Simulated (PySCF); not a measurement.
# What OPBE and PBE0 cost for CH8AlSi

CH8AlSi (SMILES [AlH3-][CH2][SiH3]) has 11 atoms, and is taken here with a charge of −1 and with spin multiplicity 1. An NMR calculation at the PBE0/pcSseg-1 level (105 basis functions) needed 5.0 s in PySCF, on 1 thread of an Intel Xeon 6975P-C (Granite Rapids).

Neighbour distances include: Si–C 1.87 Å, Al–C 2.07 Å, Si–H 1.47 to 1.49 Å, Al–H 1.62 Å. NMR calculations, computed with PySCF 2.14.0 (with in-house routines). Settings: density fitting. Hardware for each run: 1 thread of an Intel Xeon 6975P-C (Granite Rapids).
- OPBE (3-21G, 51 functions): 2.0 s; mean C shielding 227.8 ppm, mean H shielding 30.62 ppm, HOMO–LUMO gap 6.13 eV
- PBE0 (pcSseg-1, 105 functions; also field gradients): 5.0 s; mean C shielding 205.5 ppm, mean H shielding 29.19 ppm, HOMO–LUMO gap 7.41 eV

No ratio is drawn from the two times, since the runs differ in settings.

Each time is the wall time of a single run on a shared host, where other jobs can slow it. The results hold for the settings shown, and need not be converged.
